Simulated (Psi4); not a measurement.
What HF and CCSD cost for CH2BFN

CH2BFN has 6 atoms, and is taken here as neutral and with spin multiplicity 2. A run at the CCSD/6-311+G** level (100 basis functions) took 2.3 min in Psi4, on 1 thread of an Intel Xeon 6975P-C (Granite Rapids). Every run below took under five minutes.

Neighbour distances: B–F 1.45 Å, C–N 1.16 Å, B–C 1.57 Å, B–H 1.22 Å. Single points, run with Psi4 1.11. Settings: 6-311+G** (100 functions); unrestricted.

Method   Energy (hartree)  Correlation energy (hartree)  Dipole (D)  Wall time  Hardware                                       Notes
HF       −217.57112        –                             3.21        5.7 s      1 thread, Intel Xeon 6975P-C (Granite Rapids)  also forces
ωB97M-V  −218.66419        –                             2.84        1.8 min    1 thread, AMD EPYC 9R45 (Zen 5)
B2PLYP   −218.55420        –                             –           23 s       1 thread, AMD EPYC 9R45 (Zen 5)                4 frozen orbitals; density fitting for correlation
MP2      −218.16215        −0.59103                      –           6.9 s      1 thread, Intel Xeon 6975P-C (Granite Rapids)  4 frozen orbitals
CCSD     −218.18902        −0.61790                      –           2.3 min    1 thread, Intel Xeon 6975P-C (Granite Rapids)  4 frozen orbitals

No ratio to HF is drawn for the higher levels, since the runs differ in hardware or settings. MP2 gives 96 % of the correlation energy of CCSD. The T1 diagnostic reaches 0.056, so coupled cluster is less dependable here than usual.

The CCSD run was launched with:
    psi4 --qcschema job.json -n 1 --memory 1600MB

Times are wall-clock times, each measured once on a host shared with other jobs, which makes it rough. Results belong to these settings; their convergence is not shown here.
